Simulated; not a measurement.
# The cost of calculations on Ge3Si5

Ge3Si5 has 8 atoms, and is taken here as neutral and with spin multiplicity 1. A run at the CCSD(T)/def2-SVP level (186 basis functions) finished in 24 s, on 4 threads of an Intel Xeon 6975P-C (Granite Rapids), building on an earlier run.

Neighbour distances: Ge–Ge 2.61 Å, Ge–Si 2.37 to 2.62 Å, Si–Si 2.39 to 2.69 Å. Single points, run with an electronic-structure code. Settings: no search from other starts. Each one ran with 4 threads of an Intel Xeon 6975P-C (Granite Rapids).

| Method | Basis | Energy (hartree) | Correlation energy (hartree) | HOMO–LUMO gap (eV) | Dipole (D) | Wall time | Notes |
| --- | --- | --- | --- | --- | --- | --- | --- |
| PBE-D4 | def2-TZVP (329 functions) | −7676.97862 | – | 1.40 | – | 3.7 s | started from an earlier run |
| r²SCAN-D4 | def2-TZVP (329 functions) | −7678.43939 | – | 1.56 | 0.56 | 10 s | started from an earlier run; also forces |
| HF | 6-31G (146 functions) | −7669.38369 | – | 6.51 | – | 1.9 s |  |
| B3LYP-D4 | 6-31G (146 functions) | −7677.47306 | – | 2.35 | – | 2.6 s |  |
| BHLYP-D4 | def2-TZVP (329 functions) | −7678.49469 | – | 4.06 | – | 12 s | started from an earlier run |
| PBE0-D4 | def2-TZVP (329 functions) | −7677.22995 | – | 2.71 | – | 16 s | started from an earlier run |
| B2PLYP | def2-TZVP (329 functions) | −7676.87023 | – | – | – | 17 s | 52 frozen orbitals; started from an earlier run |
| MP2 | def2-TZVP (329 functions) | −7672.08454 | −1.36291 | – | – | 13 s | 52 frozen orbitals; started from an earlier run |
| RPA@PBE | def2-TZVP (329 functions) | −7672.59170 | −1.99692 | – | – | 10 s | 52 frozen orbitals; started from an earlier run |
| CCSD(T) | def2-SVP (186 functions) | −7670.64276 | −1.22236 | – | – | 24 s | 52 frozen orbitals; started from an earlier run |

With matching settings and hardware, B3LYP-D4/6-31G took about 1.4 times as long as HF/6-31G. No ratio to HF/6-31G is drawn for the other higher levels, since the runs differ in settings.

The CCSD(T)/def2-SVP run was launched with `dft run in.yaml --threads 4 --pin off --events-out ev --progress --plain --max-ram 4787MiB`.

Each time is the wall time of a single run on a shared host, where other jobs can slow it. The program was a development build of December 2026, and later builds may differ in speed. The results hold for the settings shown, and need not be converged.
